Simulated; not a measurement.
# Timings for GaBH3F: PBE, CCSD(T) and more

GaBH3F has 6 atoms, and is taken here as neutral and with spin multiplicity 1. A run at the CCSD(T)/def2-TZVPP level (152 basis functions) needed 31 s, on 2 threads of an Arm Neoverse V1.

Neighbour distances: Ga–B 2.21 Å, F–H 0.94 Å, B–H 1.20 Å. No bond of normal length joins GaBH2 and HF, which come within 2.37 Å. Single points, run with an electronic-structure code. Settings: def2-TZVPP (152 functions). Each run used 2 threads of an Arm Neoverse V1.

| Method | Energy (hartree) | Correlation energy (hartree) | HOMO–LUMO gap (eV) | Wall time | Notes |
| --- | --- | --- | --- | --- | --- |
| PBE-D4 | −2050.89656 | – | – | 1.7 s |  |
| r²SCAN-D4 | −2051.24835 | – | – | 3.4 s |  |
| B3LYP-D4 | −2051.39987 | – | – | 2.0 s |  |
| PBE0-D4 | −2050.94149 | – | 2.70 | 1.9 s |  |
| ωB97M-V | −2051.17809 | – | – | 7.0 s |  |
| CCSD(T) | −2049.71853 | −0.61432 | – | 31 s | 11 frozen orbitals |

With matching settings and hardware, r²SCAN-D4 took about 2.0 times as long as PBE-D4, ωB97M-V about 4.2 times and CCSD(T) about 18 times.

The CCSD(T) run was launched with `dft run in.yaml --threads 2 --pin off --events-out ev --progress --plain --max-ram 4352MiB`.

Times are wall-clock times, each measured once on a host shared with other jobs, which makes it rough. The program was a development build of December 2026, and later builds may differ in speed. Unless noted, its times include a search for a lower state from other starts. Results belong to these settings; their convergence is not shown here.
